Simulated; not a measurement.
Timings for C4H7Al: PBE, CCSD(T) and more

C4H7Al (SMILES C[C]1([AlH2])C=C1) has 12 atoms, and is taken here as neutral and with spin multiplicity 1. A run at the CCSD(T)/def2-TZVPP level (264 basis functions) needed 2.3 min, on 4 threads of an Arm Neoverse V1. Every run below took under five minutes.

Neighbour distances: Al–C 1.95 Å, C–C 1.28 to 1.53 Å, Al–H 1.59 Å, C–H 1.08 to 1.10 Å. Single points, run with an electronic-structure code. Each one ran with 4 threads of an Arm Neoverse V1.

Method     Basis                       Energy (hartree)  Correlation energy (hartree)  HOMO–LUMO gap (eV)  Dipole (D)  Wall time  Notes
PBE-D4     def2-TZVPP (264 functions)  −398.66032        –                             3.17                1.32        3.1 s      also forces
r²SCAN-D4  def2-TZVPP (264 functions)  −398.88078        –                             3.60                1.31        5.5 s      also forces
B3LYP-D4   def2-TZVPP (264 functions)  −399.05194        –                             4.65                1.23        4.9 s      also forces
PBE0-D4    def2-TZVPP (264 functions)  −398.70340        –                             5.05                –           3.0 s
ωB97X-V    def2-TZVPP (264 functions)  −398.92310        –                             9.22                –           8.5 s
B2PLYP     def2-TZVPP (264 functions)  −398.74103        –                             –                   –           6.0 s      9 frozen orbitals
MP2        def2-QZVPP (508 functions)  −398.20212        −0.78478                      –                   –           33 s       9 frozen orbitals
CCSD(T)    def2-TZVPP (264 functions)  −398.21835        −0.81510                      –                   –           2.3 min    9 frozen orbitals

At the same numerical settings on the same kind of machine, r²SCAN-D4/def2-TZVPP took about 1.8 times as long as PBE-D4/def2-TZVPP, and B3LYP-D4/def2-TZVPP about 1.6 times. No ratio to PBE-D4/def2-TZVPP is drawn for the other higher levels, since the runs differ in settings.

The CCSD(T)/def2-TZVPP run was launched with:
    dft run in.yaml --threads 4 --pin off --events-out ev --progress --plain --max-ram 10444MiB

Each time is the wall time of a single run on a shared host, where other jobs can slow it. The program was a development build of December 2026, and later builds may differ in speed. Unless noted, its times include a search for a lower state from other starts. Results belong to these settings; their convergence is not shown here.
